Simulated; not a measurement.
How long does CCSD(T) take for AlGeSiH3?

AlGeSiH3 (SMILES [AlH2-]1[SiH]=[Ge+]1) has 6 atoms, and is taken here as neutral and with spin multiplicity 1. A run at the CCSD(T)/def2-TZVP level (140 basis functions) needed 63 s, on 1 thread of an AMD EPYC (Zen 3). Every run below took under five minutes.

Neighbour distances include: Ge–Si 2.21 Å, Al–Ge 2.47 Å, Al–Si 2.59 Å, Si–H 1.49 Å. Single points, computed with an electronic-structure code. Hardware for each run: 1 thread of an AMD EPYC (Zen 3).

Method     Basis                    Energy (hartree)  Wall time  Notes
r²SCAN-D4  def2-SVP (83 functions)  −2610.17437       6.6 s      no search from other starts
HF         STO-3G (39 functions)    −2577.94177       1.6 s

No ratio is drawn from the two times, since the runs differ in settings.

Another geometry was used too. Neighbour distances include: Ge–Si 2.21 Å, Al–Ge 2.68 Å, Al–Si 2.56 Å, Si–H 1.51 Å. Single point, run with an electronic-structure code. Settings: def2-TZVP (140 functions). CCSD(T) (19 frozen orbitals) took 63 s on 1 thread of an AMD EPYC (Zen 3). Result: energy −2608.38589 hartree, correlation energy −0.48833 hartree.

The CCSD(T)/def2-TZVP run was launched with:
    dft run input.yaml --threads 1 --pin off --max-ram 2610MiB --events-out events.jsonl --progress --plain --runs-dir runs

Each time is the wall time of a single run on a host shared with other jobs, which makes it rough. The program was a development build of December 2026, and later builds may differ in speed. Unless noted, its times include a search for a lower state from other starts. The results hold for the settings shown, and need not be converged.
